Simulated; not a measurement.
# Timings for C6H3N: PBE, CCSD(T) and more

C6H3N (SMILES C=C=CC#CC#N) has 10 atoms, and is taken here as neutral and with spin multiplicity 1. A run at the CCSD(T)/def2-SVP level (113 basis functions) needed 13 s, on 2 threads of an Intel Xeon at 2.7 GHz. Every run below took under five minutes.

Neighbour distances at the start: C–N 1.18 Å, C–C 1.24 to 1.42 Å, C–H 1.10 to 1.11 Å. Geometry optimisations, run with an electronic-structure code.

| Method | Basis | Energy (hartree) | Dipole (D) | Wall time | Hardware |
| --- | --- | --- | --- | --- | --- |
| PBE-D4 | def2-SVP (113 functions) | −284.49709 | 5.45 | 5.6 s | 4 threads, Arm Neoverse V1 |
| r²SCAN-D4 | def2-TZVPP (259 functions) | −284.98997 | 5.85 | 34 s | 4 threads, Arm Neoverse V2 |
| HF | 6-31G* (111 functions) | −283.26868 | 5.75 | 9.5 s | 4 threads, Arm Neoverse V1 |
| B3LYP-D4 | def2-TZVPP (259 functions) | −285.17638 | 5.69 | 43 s | 4 threads, Arm Neoverse V2 |
| PBE0-D4 | def2-TZVPP (259 functions) | −284.81039 | 5.71 | 62 s | 4 threads, Arm Neoverse N1 |

No ratio to PBE-D4/def2-SVP is drawn for r²SCAN-D4/def2-TZVPP, B3LYP-D4/def2-TZVPP or PBE0-D4/def2-TZVPP, since the runs differ in hardware and settings.

Another geometry was used too. Neighbour distances: C–N 1.17 Å, C–C 1.22 to 1.42 Å, C–H 1.10 Å. Single points, computed with an electronic-structure code. Hardware for each run: 2 threads of an Intel Xeon at 2.7 GHz.

| Method | Basis | Energy (hartree) | Correlation energy (hartree) | Wall time | Notes |
| --- | --- | --- | --- | --- | --- |
| MP2 | def2-TZVPP (259 functions) | −284.45917 | −1.09293 | 7.8 s | 7 frozen orbitals |
| CCSD(T) | def2-SVP (113 functions) | −284.02873 | −0.98238 | 13 s | 7 frozen orbitals |

No ratio is drawn from the two times, since the runs differ in settings.

The CCSD(T)/def2-SVP run was launched with `dft run input.yaml --threads 2 --pin off --max-ram 4350MiB --events-out events.jsonl --progress --plain --runs-dir runs`.

Each time is the wall time of a single run on a shared host, where other jobs can slow it. The times of the program are those of a development build of December 2026. Unless noted, its times include a search for a lower state from other starts. The results hold for the settings shown, and need not be converged.
